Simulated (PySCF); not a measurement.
# What PBE and PBE0 cost for C5H6F2

C5H6F2 (SMILES CC(F)(F)C1=CC1) has 13 atoms, and is taken here as neutral and with spin multiplicity 1. An NMR calculation at the PBE0/6-31G level (75 basis functions) needed 6.7 s in PySCF, on 1 thread of an Arm Neoverse V2. Every run below took under a minute.

Neighbour distances: C–F 1.36 Å, C–C 1.30 to 1.51 Å, C–H 1.09 to 1.10 Å. NMR calculations, computed with PySCF 2.14.0 (with in-house routines). Settings: density fitting. Hardware for each run: 1 thread of an Arm Neoverse V2.
- BP86 (pcSseg-1, 149 functions): 18 s; mean C shielding 99.4 ppm, mean H shielding 28.79 ppm, HOMO–LUMO gap 4.98 eV
- PBE (pcSseg-1, 149 functions): 18 s; mean C shielding 99.9 ppm, mean H shielding 28.74 ppm, HOMO–LUMO gap 4.97 eV
- PBE0 (6-31G, 75 functions; also field gradients): 6.7 s; mean C shielding 124.2 ppm, mean H shielding 29.98 ppm, HOMO–LUMO gap 7.38 eV
- mPW1PW91 (pcSseg-1, 149 functions): 14 s; mean C shielding 103.9 ppm, mean H shielding 28.78 ppm, HOMO–LUMO gap 7.23 eV

At the same numerical settings on the same kind of machine, mPW1PW91/pcSseg-1 took about 0.77 times as long as PBE/pcSseg-1. A ratio under one can come from fewer iterations or a quieter host. No ratio to PBE/pcSseg-1 is drawn for PBE0/6-31G, since the runs differ in settings.

Each time is the wall time of a single run on a host shared with other jobs, which makes it rough. Results belong to these settings; their convergence is not shown here.
